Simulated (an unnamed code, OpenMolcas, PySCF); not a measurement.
# Si2NH6: results and run times by method

Si2NH6 (SMILES N[SiH][SiH3]) has 9 atoms, and is taken here as neutral and with spin multiplicity 2. A run at the CCSD(T)/def2-TZVP level (141 basis functions) took 83 s in the unnamed code, on 1 thread of an Arm Neoverse V1.

Neighbour distances: Si–Si 2.36 Å, Si–N 1.75 Å, Si–H 1.49 to 1.50 Å, N–H 1.02 Å. Single points, computed with the unnamed code. Settings: def2-TZVP (141 functions); unrestricted. Hardware for each run: 1 thread of an Arm Neoverse V1.

| Method | Energy (hartree) | Correlation energy (hartree) | Wall time | Notes |
| --- | --- | --- | --- | --- |
| PBE | −636.98443 | – | 5.4 s |  |
| r²SCAN | −637.27368 | – | 11 s |  |
| HF | −635.83450 | – | 2.9 s |  |
| B3LYP | −637.40819 | – | 6.6 s |  |
| ωB97M-V | −637.27390 | – | 26 s |  |
| MP2 | −636.26393 | −0.42942 | 3.6 s | 11 frozen orbitals |
| CCSD(T) | −636.33214 | −0.49763 | 83 s | 11 frozen orbitals |

No ratio to PBE is drawn for the higher levels, because of different settings or searches for a lower state. MP2 gives 86 % of the correlation energy of CCSD(T).

Another geometry was used too. Neighbour distances: Si–Si 2.34 Å, Si–N 1.73 Å, Si–H 1.49 Å, N–H 1.01 Å. Single points, run with OpenMolcas 26.06. Settings: 6-311+G** (118 functions); unrestricted. Each run used 1 thread of an Intel Xeon 6975P-C (Granite Rapids).

| Method | Energy (hartree) | Dipole (D) | Notes |
| --- | --- | --- | --- |
| PBE | −636.97465 | 1.74 | also forces |
| r²SCAN | −637.26211 | 1.67 |  |
| HF | −635.81904 | 1.42 | also forces |
| B3LYP | −637.39839 | 1.66 | also forces |

At the same numerical settings on the same kind of machine, B3LYP took about as long as PBE. No ratio to PBE is drawn for r²SCAN, since the runs differ in settings.

The geometry is the same as just above. Single points, run with PySCF 2.14.0. Settings: 6-311+G** (118 functions); unrestricted. Each one ran with 1 thread of an Arm Neoverse V1.

| Method | Energy (hartree) | Dipole (D) |
| --- | --- | --- |
| PBE | −636.97465 | 1.74 |
| r²SCAN | −637.26208 | 1.67 |
| B3LYP | −637.39839 | 1.66 |

The CCSD(T)/def2-TZVP run was launched with `dft run molecule.yaml --threads 1 --pin off --max-ram 3480MiB --events-out events.jsonl --progress --plain --runs-dir runs`.

Times are wall-clock times, each measured once on a host shared with other jobs, which makes it rough. The times of the unnamed code are those of a development build of December 2026. Unless noted, its times include a search for a lower state from other starts. The results hold for the settings shown, and need not be converged.
